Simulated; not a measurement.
# GeHTeOCl at 2 levels of theory: results, times and hardware

GeHTeOCl (SMILES [O]=[Ge]([Cl])[TeH]) has 5 atoms, and is taken here as neutral and with spin multiplicity 1. A run at the r²SCAN-D4/def2-SVP level (95 basis functions) took 5.4 s, on 1 thread of an Intel Xeon at 2.5 GHz (Skylake/Cascade Lake). Every run below took under ten seconds.

Neighbour distances: Ge–Te 2.52 Å, Ge–Cl 2.11 Å, Ge–O 1.59 Å, Te–H 1.63 Å. Single points, run with an electronic-structure code. Hardware for each run: 1 thread of an Intel Xeon at 2.5 GHz (Skylake/Cascade Lake).
- r²SCAN-D4 (def2-SVP, 95 functions; no search from other starts; core potential): 5.4 s; energy −2880.65473 hartree
- HF (STO-3G, 60 functions): 2.5 s; energy −9127.91759 hartree

No ratio is drawn from the two times, since the runs differ in settings.

The r²SCAN-D4/def2-SVP run was launched with `dft run input.yaml --threads 1 --pin off --max-ram 2610MiB --events-out events.jsonl --progress --plain --runs-dir runs`.

Each time is the wall time of a single run on a shared host, where other jobs can slow it. The times of the program are those of a development build of December 2026. Unless noted, its times include a search for a lower state from other starts. The results hold for the settings shown, and need not be converged.
